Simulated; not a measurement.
# How long does r²SCAN take for Ga2Br2F4?

Ga2Br2F4 (SMILES [F][Ga-]1([Br])[F+][Ga-]([F])([Br])[F+]1) has 8 atoms, and is taken here as neutral and with spin multiplicity 1. A run at the r²SCAN-D4/def2-SVP level (184 basis functions) finished in 3.3 s, on 2 threads of an Intel Xeon 6975P-C (Granite Rapids). Every run below took under ten seconds.

Neighbour distances: Ga–Br 2.23 to 2.24 Å, Ga–F 1.73 to 2.01 Å. Single points, run with an electronic-structure code. Hardware for each run: 2 threads of an Intel Xeon 6975P-C (Granite Rapids).

| Method | Basis | Energy (hartree) | HOMO–LUMO gap (eV) | Wall time | Notes |
| --- | --- | --- | --- | --- | --- |
| r²SCAN-D4 | def2-SVP (184 functions) | −9396.11179 | 5.33 | 3.3 s | no search from other starts |
| HF | STO-3G (92 functions) | −9283.51422 | – | 1.4 s |  |

No ratio is drawn from the two times, since the runs differ in settings.

The r²SCAN-D4/def2-SVP run was launched with `dft run input.yaml --threads 2 --pin off --max-ram 6090MiB --events-out events.jsonl --progress --plain --runs-dir runs`.

Each time is the wall time of a single run on a shared host, where other jobs can slow it. The times of the program are those of a development build of December 2026. Unless noted, its times include a search for a lower state from other starts. Results belong to these settings; their convergence is not shown here.
